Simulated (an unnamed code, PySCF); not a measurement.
# C3H7NS: results and run times by method

C3H7NS (SMILES NCCC=S) has 12 atoms, and is taken here as neutral and with spin multiplicity 1. A run at the CCSD/6-311G** level (140 basis functions) took 4.2 min in PySCF, on 1 thread of an Intel Xeon at 2.5 GHz (Skylake/Cascade Lake).

Neighbour distances include: C–S 1.61 Å, C–N 1.45 Å, C–C 1.48 to 1.54 Å, N–H 1.01 Å. Single points, computed with PySCF 2.14.0. Each one ran with 1 thread of an Intel Xeon at 2.5 GHz (Skylake/Cascade Lake).

| Method | Basis | Energy (hartree) | Correlation energy (hartree) | HOMO–LUMO gap (eV) | Dipole (D) | Wall time | Notes |
| --- | --- | --- | --- | --- | --- | --- | --- |
| HF | def2-SVP (109 functions) | −569.37172 | – | 11.08 | 2.78 | 38 s | also forces |
| B3LYP | 6-31G* (93 functions) | −571.43987 | – | 3.92 | 2.82 | 2.2 min | Cartesian functions; also forces |
| PBE0 | def2-SVP (109 functions) | −570.84375 | – | 4.30 | 2.62 | 2.6 min | also forces |
| MP2 | pcseg-1 (109 functions) | −570.26461 | −0.71631 | – | – | 1.7 min | 9 frozen orbitals; also forces |
| CCSD | 6-311G** (140 functions) | −570.48049 | −0.80473 | – | – | 4.2 min | 9 frozen orbitals |

No ratio to HF/def2-SVP is drawn for the higher levels, because of different settings or possibly different loads on the hosts. A busy host probably lengthened the runs of B3LYP/6-31G*, PBE0/def2-SVP and MP2/pcseg-1.

Neighbour distances include: C–S 1.61 Å, C–N 1.45 Å, C–C 1.48 to 1.54 Å, N–H 1.01 Å. Single point, run with the unnamed code. Settings: def2-SVP (109 functions); no search from other starts. r²SCAN-D4 result: energy −571.05810 hartree.

The CCSD/6-311G** run was launched with `OMP_NUM_THREADS=1 python input.py`.

Times are wall-clock times, each measured once on a shared host, where other jobs can slow it. The results hold for the settings shown, and need not be converged.
